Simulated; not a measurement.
# FeZn15Si16P32 at 2 levels of theory: results, times and hardware

The system is a supercell of composition FeZn15Si16P32. A run at the HSE06 level (64 atoms, 1×1×1 shifted k mesh) finished in 18 s, on one NVIDIA GB200 GPU and 8 threads of an Arm Neoverse V2.

Cell: 64 atoms, edges of 10.705, 10.705 and 10.445 Å, angles of 90°, 18.70 Å³ per atom. Single point with forces, populations and analysis of states, run with an electronic-structure code. Settings: plane waves to 420 eV with PAW; a 1×1×1 shifted k mesh; no spin polarisation; symmetry off. HSE06 took 18 s on one NVIDIA GB200 GPU and 8 threads of an Arm Neoverse V2. Result: gap 1.71 eV, largest force 0.956 eV/Å.

The forces show that the atoms are well away from equilibrium.

Starting cell: 64 atoms, edges of 10.705, 10.705 and 10.445 Å, angles of 90°, 18.70 Å³ per atom. Its atoms' positions may differ from those above. Relaxation of the atoms, run with an electronic-structure code. Further output: populations. Settings: plane waves to 420 eV with PAW; a 1×1×1 shifted k mesh; spin-polarised; symmetry off. PBEsol took 16 s on one NVIDIA GB300 GPU and 8 threads of an Arm Neoverse V2. Result: gap 0.14 eV, net moment 4.00 μB.

The HSE06 run was launched with `dft run in.yaml --threads 8 --pin off --max-ram 118750MiB --runs-dir r --events-out ev --progress --plain --backend cuda --devices 0, --max-vram 170GiB`.

Times are wall-clock times, each measured once on a host shared with other jobs, which makes it rough. Other jobs may have used the GPU too. The program was a development build of December 2026, and later builds may differ in speed. With spin, its times can include a search for a lower state. Gaps lie between the cell's highest filled and lowest empty level on the k mesh. Results belong to these settings; their convergence is not shown here.
